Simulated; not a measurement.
# CH3CdI at 3 levels of theory: results, times and hardware

CH3CdI has 6 atoms, and is taken here with a charge of +1 and with spin multiplicity 2. A run at the PBE0-D4/def2-TZVP level (139 basis functions) finished in 17 s, on 4 threads of an Intel Xeon at 2.5 GHz, building on an earlier run.

Neighbour distances: Cd–I 2.61 Å, Cd–C 2.11 Å, C–H 1.09 Å. Single points, run with an electronic-structure code. Settings: def2-TZVP (139 functions); unrestricted; no search from other starts; core potential; started from an earlier run. Each run used 4 threads of an Intel Xeon at 2.5 GHz.

| Method | Energy (hartree) | Wall time |
| --- | --- | --- |
| PBE-D4 | −505.04743 | 38 s |
| r²SCAN-D4 | −505.25720 | 83 s |
| PBE0-D4 | −505.06507 | 17 s |

No ratio to PBE-D4 is drawn for r²SCAN-D4 or PBE0-D4, because of a start from an earlier run.

The PBE0-D4 run was launched with `dft run in.yaml --threads 4 --pin off --events-out ev --progress --plain --max-ram 3916MiB`.

Each time is the wall time of a single run on a host shared with other jobs, which makes it rough. The times of the program are those of a development build of December 2026. Results belong to these settings; their convergence is not shown here.
